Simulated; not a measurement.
# How long does CCSD(T) take for B2P3?

B2P3 has 5 atoms, and is taken here as neutral and with spin multiplicity 2. A run at the CCSD(T)/def2-TZVPP level (188 basis functions) needed 1.9 min, on 4 threads of an Arm Neoverse V1, building on an earlier run. Every run below took under five minutes.

Neighbour distances: P–P 2.20 Å, B–P 1.77 to 2.09 Å, B–B 1.70 Å. Single points, run with an electronic-structure code. Settings: unrestricted; no search from other starts. Each run used 4 threads of an Arm Neoverse V1.

| Method | Basis | Energy (hartree) | Correlation energy (hartree) | Dipole (D) | Wall time | Notes |
| --- | --- | --- | --- | --- | --- | --- |
| PBE-D4 | def2-TZVP (173 functions) | −1073.22403 | – | 0.59 | 3.0 s | started from an earlier run; also forces |
| r²SCAN-D4 | def2-TZVP (173 functions) | −1073.64791 | – | – | 7.5 s | started from an earlier run |
| HF | STO-3G (37 functions) | −1059.37772 | – | – | 0.20 s |  |
| BHLYP-D4 | def2-TZVP (173 functions) | −1073.70824 | – | – | 5.5 s | started from an earlier run |
| PBE0-D4 | def2-TZVP (173 functions) | −1073.30238 | – | – | 4.4 s | started from an earlier run |
| ωB97M-V | def2-TZVP (173 functions) | −1073.66650 | – | – | 12 s | started from an earlier run |
| MP2 | def2-TZVP (173 functions) | −1072.12293 | −0.57778 | – | 3.6 s | 17 frozen orbitals; started from an earlier run |
| RPA@PBE | def2-TZVP (173 functions) | −1072.49321 | −1.00947 | – | 4.2 s | 17 frozen orbitals; started from an earlier run |
| CCSD(T) | def2-TZVPP (188 functions) | −1072.22615 | −0.68083 | – | 1.9 min | 17 frozen orbitals; started from an earlier run |

No ratio to PBE-D4/def2-TZVP is drawn for the higher levels, since the runs differ in settings. ⟨S²⟩ of the unrestricted determinant reaches 1.90, against 0.75 for a pure spin state. The T1 diagnostic reaches 0.081, so coupled cluster is less dependable here than usual.

The CCSD(T)/def2-TZVPP run was launched with `dft run in.yaml --threads 4 --pin off --events-out ev --progress --plain --max-ram 4787MiB`.

Each time is the wall time of a single run on a shared host, where other jobs can slow it. The times of the program are those of a development build of December 2026. The results hold for the settings shown, and need not be converged.
